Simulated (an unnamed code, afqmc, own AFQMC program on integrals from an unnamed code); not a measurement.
# How long does CCSDT(Q) take for WSi?

WSi has 2 atoms, and is taken here with a charge of +1 and with spin multiplicity 4, which need not be its ground state. A run at the CCSDT(Q)/def2-TZVPP level (98 basis functions) took 2.5 min in the unnamed code, on one NVIDIA H100 GPU and 2 threads of an AMD EPYC 7R13 (Zen 3).

Neighbour distances: W–Si 2.36 Å. Single points, computed with the unnamed code. Settings: core potential.

| Method | Basis | Energy (hartree) | Correlation energy (hartree) | Wall time | Hardware | Notes |
| --- | --- | --- | --- | --- | --- | --- |
| BLYP | def2-SVP (50 functions) | −356.02442 | – | 21 s | 1 thread, Arm Neoverse V2 | unrestricted |
| PBE | def2-SVP (50 functions) | −355.91604 | – | 18 s | 1 thread, Arm Neoverse V2 | unrestricted |
| r²SCAN | def2-SVP (50 functions) | −356.03069 | – | 97 s | 1 thread, Arm Neoverse V2 | unrestricted; also forces |
| HF | def2-SVP (50 functions) | −354.86919 | – | 7.5 s | 1 thread, Arm Neoverse V2 | unrestricted |
| B3LYP | def2-SVP (50 functions) | −356.06364 | – | 17 s | 1 thread, Arm Neoverse V2 | unrestricted |
| PBE0 | def2-SVP (50 functions) | −355.88830 | – | 29 s | 1 thread, Arm Neoverse V2 | unrestricted; also forces |
| ωB97M-V | def2-SVP (50 functions) | −355.90702 | – | 57 s | 1 thread, Arm Neoverse V2 | unrestricted; also forces |
| B2PLYP | def2-SVP (50 functions) | −355.69233 | – | 45 s | 1 thread, Arm Neoverse V2 | 9 frozen orbitals; unrestricted |
| MP2 | def2-SVP (50 functions) | −354.98070 | −0.11151 | 9.5 s | 1 thread, Arm Neoverse V2 | 9 frozen orbitals; unrestricted |
| RPA@PBE | def2-SVP (50 functions) | −355.13331 | −0.32250 | 19 s | 1 thread, Arm Neoverse V2 | 9 frozen orbitals; unrestricted |
| SC-NEVPT2(7,6) | def2-SVP (50 functions) | −354.99111 | – | 7.0 s | 1 thread, Arm Neoverse V2 | frozen core; restricted open-shell; also forces |
| CCSDT(Q) | def2-TZVPP (98 functions) | −355.19279 | −0.25851 | 2.5 min | 1 × NVIDIA H100 + 2 threads, AMD EPYC 7R13 (Zen 3) | 9 frozen orbitals; restricted open-shell |

No ratio to PBE/def2-SVP is drawn for the higher levels, because of different hardware or settings or searches for a lower state. ⟨S²⟩ of the unrestricted determinant reaches 5.54, against 3.75 for a pure spin state. The T1 diagnostic reaches 0.073, so coupled cluster is less dependable here than usual.

Another geometry was used too. Neighbour distances: W–Si 2.33 Å. Single point, computed with afqmc (an in-house AFQMC program). Settings: def2-SVP (50 functions); restricted open-shell; 9 correlated electrons; integrals made beforehand. AFQMC/CISD (phaseless, with the CISD trial state; statistical error 0.62 millihartree) result: energy −355.03426 hartree.

Another geometry was used too. Neighbour distances: W–Si 2.22 Å. Single points, computed with the unnamed code. Settings: def2-SVP (50 functions); core potential. Each one ran with 1 thread of an Arm Neoverse V2.

| Method | Energy (hartree) | Correlation energy (hartree) | Wall time | Notes |
| --- | --- | --- | --- | --- |
| PBE | −355.90819 | – | 35 s | unrestricted |
| CCSD(T) | −355.02737 | −0.23013 | 22 s | 9 frozen orbitals; restricted open-shell |

No ratio is drawn from the two times, since the runs differ in settings. ⟨S²⟩ of the unrestricted determinant reaches 4.01, against 3.75 for a pure spin state. The T1 diagnostic reaches 0.056, so coupled cluster is less dependable here than usual.

The CCSDT(Q)/def2-TZVPP run was launched with `dft run in.yaml --threads 2 --pin off --events-out ev --progress --plain --max-ram 24576MiB --backend cuda --devices 0, --max-vram 18GiB`.

Times are wall-clock times, each measured once on a host shared with other jobs, which makes it rough. Other jobs may have used the GPU too. The times of the unnamed code are those of a development build of December 2026. Unless noted, its times include a search for a lower state from other starts. The results hold for the settings shown, and need not be converged.
